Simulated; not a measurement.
# C2H3BO2 at 2 levels of theory: results, times and hardware

C2H3BO2 (SMILES O=C1CBO1) has 8 atoms, and is taken here as neutral and with spin multiplicity 1. A geometry optimisation at the PBE0-D4/def2-TZVP level (173 basis functions) took 30 s, on 2 threads of an Arm Neoverse V2. Every run below took under a minute.

Neighbour distances at the start include: C–O 1.19 to 1.44 Å, B–O 1.39 Å, C–C 1.53 Å, B–C 1.59 Å. Geometry optimisation, computed with an electronic-structure code. Settings: def2-TZVP (173 functions). PBE0-D4 took 30 s on 2 threads of an Arm Neoverse V2. Result: energy −253.15667 hartree, dipole 3.16 D.

Neighbour distances at the start include: C–O 1.20 to 1.44 Å, B–O 1.55 Å, C–C 1.43 Å, B–C 1.50 Å. Geometry optimisation, computed with an electronic-structure code. Settings: def2-SVP (85 functions). PBE-D4 took 13 s on 2 threads of an Arm Neoverse V2. Result: energy −252.86271 hartree, dipole 2.65 D.

The PBE0-D4/def2-TZVP run was launched with `dft run in.yaml --threads 2 --pin off --events-out ev --progress --plain --max-ram 4352MiB`.

Each time is the wall time of a single run on a shared host, where other jobs can slow it. The program was a development build of December 2026, and later builds may differ in speed. Unless noted, its times include a search for a lower state from other starts. The results hold for the settings shown, and need not be converged.
